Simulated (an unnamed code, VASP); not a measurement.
# ZrSi2 at 4 levels of theory: results, times and hardware

The system is a crystal of composition ZrSi2. A run at the HSE06 level (6 atoms, 6×6×6 k mesh) needed 52 s in the unnamed code, on 8 threads of an Intel Xeon Platinum 8124M (Skylake/Cascade Lake).

Cell: 6 atoms, space group Cmcm, edges of 7.513, 7.513 and 3.657 Å, angles of 90°, 90° and 151.7°, 16.31 Å³ per atom. Single points with forces and stress, run with the unnamed code. Settings: no spin polarisation.

| Method | Basis | k mesh | Gap (eV) | Pressure (GPa) | Largest force (eV/Å) | Wall time | Hardware |
| --- | --- | --- | --- | --- | --- | --- | --- |
| PBEsol | PAW (an earlier set), 420 eV | 4×4×4 | none | 0.2 | 0.047 | 1.3 s | 3 threads, Intel Xeon at 2.3 GHz |
| r²SCAN | PAW (an earlier set), 500 eV | 10×10×10 | none | 3.1 | 0.215 | 16 s | 4 threads, Intel Xeon Platinum 8259CL (Cascade Lake) |
| HSE06 | PAW (an earlier set), 420 eV | 6×6×6 | none | 1.7 | 0.066 | 52 s | 8 threads, Intel Xeon Platinum 8124M (Skylake/Cascade Lake) |

No ratio to PBEsol is drawn for r²SCAN or HSE06, since the runs differ in hardware and settings.

Starting cell: 6 atoms, space group Cmcm, edges of 7.660, 7.660 and 3.673 Å, angles of 90°, 90° and 152.2°, 16.77 Å³ per atom. Relaxations of cell and atoms, computed with VASP 6.6.1. Settings: a 10×10×10 k mesh; no spin polarisation.

| Method | Basis | Relaxed volume (Å³/atom) | Gap (eV) |
| --- | --- | --- | --- |
| PBEsol | PAW (Si, Zr_sv), 500 eV | 16.33 | none |
| r²SCAN+rVV10 | PAW (Si, Zr_sv), 550 eV | 16.66 | none |

r²SCAN+rVV10 includes a first relaxation with PBE.

The HSE06 run was launched with `dft run input.yaml --threads 8 --pin off --max-ram 22528MiB --backend cpu --events-out ev --progress --plain --runs-dir out`.

Each time is the wall time of a single run on a host shared with other jobs, which makes it rough. The unnamed code was a development build of December 2026, and later builds may differ in speed. The results hold for the settings shown, and need not be converged.
